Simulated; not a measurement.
Timings for C3H7NO: LDA, CCSD(T) and more

C3H7NO (SMILES C=NCCO) has 12 atoms, and is taken here as neutral and with spin multiplicity 1. A run at the CCSD(T)/def2-TZVPP level (253 basis functions) finished in 2.8 min, on 4 threads of an Arm Neoverse V1.

Neighbour distances include: C–O 1.40 Å, C–N 1.26 to 1.44 Å, C–C 1.52 Å, O–H 0.96 Å. Single points, computed with an electronic-structure code. Hardware for each run: 4 threads of an Arm Neoverse V1.

Method        Basis                       Energy (hartree)  Correlation energy (hartree)  HOMO–LUMO gap (eV)  Dipole (D)  Wall time  Notes
LDA           def2-TZVPP (253 functions)  −246.47709        –                             4.10                –           1.1 s
revPBE-D4     def2-TZVPP (253 functions)  −248.52277        –                             4.26                –           1.9 s
B97M-V        def2-TZVPP (253 functions)  −248.54025        –                             5.03                –           8.0 s
r²SCAN-D4     def2-TZVPP (253 functions)  −248.43068        –                             4.79                2.82        4.2 s      also forces
CAM-B3LYP-D4  def2-TZVPP (253 functions)  −248.46357        –                             9.58                –           2.8 s
HSE06-D4      def2-TZVPP (253 functions)  −248.27505        –                             6.15                –           2.5 s
PBE0-D4       def2-TZVPP (253 functions)  −248.28881        –                             6.94                –           2.3 s
B2PLYP        def2-TZVPP (253 functions)  −248.37057        –                             –                   –           5.5 s      5 frozen orbitals
MP2           def2-QZVPP (495 functions)  −248.08169        −1.01395                      –                   –           26 s       5 frozen orbitals
RPA@PBE       def2-TZVPP (253 functions)  −248.52892        −1.52551                      –                   –           5.5 s      5 frozen orbitals
CCSD(T)       def2-TZVPP (253 functions)  −248.07998        −1.02384                      –                   –           2.8 min    5 frozen orbitals

At the same numerical settings on the same kind of machine, B2PLYP/def2-TZVPP took about 4.8 times as long as LDA/def2-TZVPP, RPA@PBE/def2-TZVPP about 4.8 times and CCSD(T)/def2-TZVPP about 150 times. No ratio to LDA/def2-TZVPP is drawn for r²SCAN-D4/def2-TZVPP or MP2/def2-QZVPP, since the runs differ in settings.

The CCSD(T)/def2-TZVPP run was launched with:
    dft run in.yaml --threads 4 --pin off --events-out ev --progress --plain --max-ram 10444MiB

Each time is the wall time of a single run on a host shared with other jobs, which makes it rough. The times of the program are those of a development build of December 2026. Unless noted, its times include a search for a lower state from other starts. Results belong to these settings; their convergence is not shown here.
